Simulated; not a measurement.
C3H6OSe at 8 levels of theory: results, times and hardware

C3H6OSe (SMILES OC1([SeH])CC1) has 11 atoms, and is taken here as neutral and with spin multiplicity 1. A run at the CCSD(T)/def2-TZVPP level (256 basis functions) finished in 4.9 min, on 4 threads of an Arm Neoverse V1. Every run below took under ten minutes.

Neighbour distances include: C–Se 1.94 Å, C–O 1.38 Å, C–C 1.48 to 1.51 Å, Se–H 1.47 Å. Single points, run with an electronic-structure code. Each one ran with 4 threads of an Arm Neoverse V1.

Method     Basis                       Energy (hartree)  Correlation energy (hartree)  HOMO–LUMO gap (eV)  Dipole (D)  Wall time  Notes
PBE-D4     def2-TZVPP (256 functions)  −2594.15431       –                             4.67                0.83        3.0 s      also forces
r²SCAN-D4  def2-TZVPP (256 functions)  −2594.62524       –                             5.20                0.87        5.5 s      also forces
PBE0-D4    def2-TZVPP (256 functions)  −2594.24545       –                             6.77                –           3.8 s
ωB97M-V    def2-TZVPP (256 functions)  −2594.52688       –                             10.85               0.77        15 s       also forces
ωB97X-V    def2-TZVPP (256 functions)  −2594.46558       –                             11.20               –           9.5 s
B2PLYP     def2-TZVPP (256 functions)  −2594.20278       –                             –                   –           7.0 s      13 frozen orbitals
MP2        def2-QZVPP (497 functions)  −2593.26027       −1.37341                      –                   –           32 s       13 frozen orbitals
CCSD(T)    def2-TZVPP (256 functions)  −2592.92125       −1.09051                      –                   –           4.9 min    13 frozen orbitals

With matching settings and hardware, r²SCAN-D4/def2-TZVPP took about 1.9 times as long as PBE-D4/def2-TZVPP, and ωB97M-V/def2-TZVPP about 4.9 times. No ratio to PBE-D4/def2-TZVPP is drawn for the other higher levels, since the runs differ in settings.

The CCSD(T)/def2-TZVPP run was launched with:
    dft run in.yaml --threads 4 --pin off --events-out ev --progress --plain --max-ram 10444MiB

Each time is the wall time of a single run on a host shared with other jobs, which makes it rough. The program was a development build of December 2026, and later builds may differ in speed. Unless noted, its times include a search for a lower state from other starts. Results belong to these settings; their convergence is not shown here.
